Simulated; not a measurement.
# How long does CCSD(T) take for C6H5O2P?

C6H5O2P (SMILES O=Cc1cpccc1O) has 14 atoms, and is taken here as neutral and with spin multiplicity 1. A run at the CCSD(T)/def2-SVP level (155 basis functions) took 2.4 min, on 2 threads of an Intel Xeon at 2.5 GHz (Skylake/Cascade Lake).

Neighbour distances include: C–P 1.73 to 1.76 Å, C–O 1.22 to 1.32 Å, C–C 1.38 to 1.46 Å, O–H 0.99 Å. Single points, computed with an electronic-structure code. Hardware for each run: 2 threads of an Intel Xeon at 2.5 GHz (Skylake/Cascade Lake).
- MP2 (def2-TZVPP, 360 functions; 13 frozen orbitals): 59 s; energy −722.26998 hartree, correlation energy −1.54795 hartree
- CCSD(T) (def2-SVP, 155 functions; 13 frozen orbitals): 2.4 min; energy −721.51802 hartree, correlation energy −1.34981 hartree

No ratio is drawn from the two times, since the runs differ in settings.

Another geometry was used too. Neighbour distances include: C–P 1.72 to 1.75 Å, C–O 1.22 to 1.33 Å, C–C 1.37 to 1.45 Å, O–H 0.99 Å. Single point, run with an electronic-structure code. Settings: def2-SVP (155 functions); no search from other starts. r²SCAN-D4 took 7.2 s on 2 threads of an Intel Xeon at 2.5 GHz (Skylake/Cascade Lake). Result: energy −722.82666 hartree, HOMO–LUMO gap 3.01 eV.

The CCSD(T)/def2-SVP run was launched with `dft run input.yaml --threads 2 --pin off --max-ram 5220MiB --events-out events.jsonl --progress --plain --runs-dir runs`.

Each time is the wall time of a single run on a host shared with other jobs, which makes it rough. The times of the program are those of a development build of December 2026. Unless noted, its times include a search for a lower state from other starts. The results hold for the settings shown, and need not be converged.
